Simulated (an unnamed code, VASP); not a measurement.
# YGa15As15 at 3 levels of theory: results, times and hardware

The system is a supercell of composition YGa15As15. A run at the r²SCANh level (31 atoms, 1×1×1 k mesh) took 15 min in VASP, on one NVIDIA H100 GPU and 4 MPI ranks on an AMD EPYC 7R13 (Zen 3).

Cell: 31 atoms, edges of 9.812 Å, angles of 109.5°, 23.46 Å³ per atom. Single points with forces, stress and populations, computed with VASP 6.6.1. Settings: a 1×1×1 k mesh; spin-polarised; total moment held.
- PBE (plane waves to 400 eV with PAW (As, Ga_d, Y_sv); also fields on a grid): 5.7 min with 1 MPI rank on an Intel Xeon; pressure 1.9 GPa, largest force 0.037 eV/Å, net moment 1.00 μB
- r²SCANh (plane waves to 440 eV with PAW (As, Ga_d, Y_sv); PRECFOCK = Fast): 15 min on one NVIDIA H100 GPU and 4 MPI ranks on an AMD EPYC 7R13 (Zen 3); pressure −1.3 GPa, largest force 0.401 eV/Å, net moment 1.00 μB

No ratio is drawn from the two times, since the runs differ in hardware and settings. The time of r²SCANh includes a first step with PBE, which took 2.8 min.

Cell: 31 atoms, edges of 9.812 Å, angles of 109.5°, 23.46 Å³ per atom. Its atoms' positions may differ from those above. Single points with forces, run with the unnamed code. Settings: spin-polarised; total moment held. Hardware for each run: one NVIDIA H100 GPU and 2 threads of an AMD EPYC 7R13 (Zen 3).
- PBE (plane waves to 420 eV with PAW (an earlier set); 2×2×2 shifted mesh): no gap, largest force 0.152 eV/Å, net moment 1.00 μB
- r²SCAN (plane waves to 500 eV with PAW (an earlier set); 1×1×1 shifted mesh): gap 0.51 eV, largest force 0.284 eV/Å, net moment 1.00 μB

Each step of the r²SCANh run was launched with `mpirun -np 4 vasp_gam > vasp.out`.

Times are wall-clock times, each measured once on a host shared with other jobs, which makes it rough. Other jobs may have used the GPU too. The unnamed code was a development build of December 2026. Gaps lie between the cell's highest filled and lowest empty level on the k mesh. The 1×1×1 mesh is coarse, and a denser one would cost more. The results hold for the settings shown, and need not be converged.
